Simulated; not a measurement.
# How long does r²SCAN take for CsBrF6?

The system is a crystal of composition CsBrF6. A relaxation of cell and atoms at the r²SCAN+rVV10 level (8 atoms, 6×6×4 k mesh) took 31 s, on 4 threads of an Arm Neoverse V2. Every run below took under a minute.

Starting cell: 8 atoms, space group P4/mmm, edges of 3.709, 3.709 and 8.331 Å, angles of 90°, 14.33 Å³ per atom. Relaxation of cell and atoms, run with an electronic-structure code. Settings: plane waves to 500 eV with PAW; a 6×6×4 k mesh; no spin polarisation. r²SCAN+rVV10 took 31 s on 4 threads of an Arm Neoverse V2. Result: relaxed volume 13.66 Å³/atom, no gap.

Starting cell: 8 atoms, space group P4/mmm, edges of 4.152, 4.152 and 8.187 Å, angles of 90°, 17.64 Å³ per atom. Relaxation of cell and atoms, computed with an electronic-structure code. Settings: plane waves to 420 eV with PAW; a 6×6×4 k mesh; no spin polarisation. PBEsol took 30 s on 4 threads of an Arm Neoverse V2. Result: relaxed volume 14.33 Å³/atom, no gap.

The r²SCAN+rVV10 run was launched with `dft run input.yaml --threads 4 --pin off --max-ram 4608MiB --backend cpu --events-out ev --progress --plain --runs-dir out`.

Times are wall-clock times, each measured once on a host shared with other jobs, which makes it rough. The program was a development build of December 2026, and later builds may differ in speed. Results belong to these settings; their convergence is not shown here.
